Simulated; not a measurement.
# The cost of calculations on Ga4Bi3N

The system is a crystal of composition Ga4Bi3N. A run at the HSE06 level (8 atoms, 4×4×4 k mesh) needed 1.9 min, on one NVIDIA H100 GPU and 2 threads of an AMD EPYC 7R13 (Zen 3). Every run below took under five minutes.

Cell: 8 atoms, space group I-42m, edges of 7.085 Å, angles of 130.4°, 130.4° and 72.8°, 25.19 Å³ per atom. Single points with forces, stress and bands on a path, computed with an electronic-structure code. Settings: no spin polarisation.

| Method | Basis | k mesh | Gap (eV) | Pressure (GPa) | Largest force (eV/Å) | Wall time | Hardware |
| --- | --- | --- | --- | --- | --- | --- | --- |
| PBE | PAW, 420 eV | 6×6×6 | none | 2.3 | 0.021 | 26 s | 2 threads, Arm Neoverse V2 |
| r²SCAN | PAW, 500 eV | 6×6×6 | none | 0.0 | 0.000 | 48 s | 2 threads, Arm Neoverse V2 |
| HSE06 | PAW, 420 eV | 4×4×4 | none | −0.2 | 0.037 | 1.9 min | 1 × NVIDIA H100 + 2 threads, AMD EPYC 7R13 (Zen 3) |

No ratio to PBE is drawn for r²SCAN or HSE06, since the runs differ in hardware or settings. A busy host probably lengthened the run of HSE06.

Starting cell: 8 atoms, space group I-42m, edges of 7.170 Å, angles of 130.2°, 130.2° and 73.1°, 26.26 Å³ per atom. Relaxation of cell and atoms, computed with an electronic-structure code. Further output: fields on a grid. Settings: plane waves to 500 eV with PAW; a 6×6×6 k mesh; no spin polarisation. r²SCAN took 2.7 min on 2 threads of an AMD EPYC 7R13 (Zen 3). Result: relaxed volume 25.19 Å³/atom, no gap.

A busy host probably lengthened the run of r²SCAN.

The r²SCAN (relaxation) run was launched with `dft run input.yaml --threads 2 --pin off --max-ram 20275MiB --backend cpu --events-out ev --progress --plain --runs-dir out`.

Each time is the wall time of a single run on a host shared with other jobs, which makes it rough. Other jobs may have used the GPU too. The times of the program are those of a development build of December 2026. The results hold for the settings shown, and need not be converged.
